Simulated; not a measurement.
# GaBSnSiH4 at 3 levels of theory: results, times and hardware

GaBSnSiH4 has 8 atoms, and is taken here as neutral and with spin multiplicity 1. A run at the CCSD(T)/def2-SVP level (110 basis functions) needed 9.3 s, on 2 threads of an Intel Xeon 6975P-C (Granite Rapids).

Neighbour distances include: Ga–Sn 2.70 Å, Sn–Si 2.84 Å, B–Sn 2.33 Å, Ga–Si 2.34 Å. Single points, computed with an electronic-structure code. Settings: core potential. Each run used 2 threads of an Intel Xeon 6975P-C (Granite Rapids).

| Method | Basis | Energy (hartree) | Correlation energy (hartree) | HOMO–LUMO gap (eV) | Dipole (D) | Wall time | Notes |
| --- | --- | --- | --- | --- | --- | --- | --- |
| PBE0 | def2-TZVPD (226 functions) | −2455.49024 | – | 3.23 | 2.52 | 6.6 s | also forces |
| MP2 | def2-TZVPP (227 functions) | −2453.29077 | −0.79219 | – | – | 6.6 s | 19 frozen orbitals |
| CCSD(T) | def2-SVP (110 functions) | −2452.68489 | −0.56980 | – | – | 9.3 s | 19 frozen orbitals |

No ratio to PBE0/def2-TZVPD is drawn for MP2/def2-TZVPP or CCSD(T)/def2-SVP, since the runs differ in settings.

The CCSD(T)/def2-SVP run was launched with `dft run input.yaml --threads 2 --pin off --max-ram 4350MiB --events-out events.jsonl --progress --plain --runs-dir runs`.

Each time is the wall time of a single run on a host shared with other jobs, which makes it rough. The times of the program are those of a development build of December 2026. Unless noted, its times include a search for a lower state from other starts. Results belong to these settings; their convergence is not shown here.
